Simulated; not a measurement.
# The cost of calculations on Hf7

Hf7 has 7 atoms, and is taken here as neutral and with spin multiplicity 1. A run at the MP2/def2-TZVP level (280 basis functions) took 4.2 min, on 4 threads of an Intel Xeon at 2.5 GHz, building on an earlier run. Every run below took under five minutes.

Neighbour distances: Hf–Hf 2.77 to 3.09 Å. Single points, computed with an electronic-structure code. Settings: def2-TZVP (280 functions); no search from other starts; core potential; started from an earlier run. Each run used 4 threads of an Intel Xeon at 2.5 GHz.
- PBE-D4 (also forces): 40 s; energy −336.04735 hartree, HOMO–LUMO gap 0.03 eV, dipole 0.23 D
- r²SCAN-D4: 52 s; energy −335.94751 hartree, HOMO–LUMO gap 0.15 eV
- HF: 1.9 min; energy −331.70128 hartree, HOMO–LUMO gap 4.36 eV
- HSE06-D4: 3.9 min; energy −335.71194 hartree, HOMO–LUMO gap 0.44 eV
- PBE0-D4: 4.3 min; energy −335.71070 hartree, HOMO–LUMO gap 1.10 eV
- MP2 (no frozen orbitals): 4.2 min; energy −334.17380 hartree, correlation energy −2.47252 hartree

No ratio to PBE-D4 is drawn for the higher levels, since the runs differ in settings.

The MP2 run was launched with `dft run in.yaml --threads 4 --pin off --events-out ev --progress --plain --max-ram 4787MiB`.

Each time is the wall time of a single run on a host shared with other jobs, which makes it rough. The times of the program are those of a development build of December 2026. The results hold for the settings shown, and need not be converged.
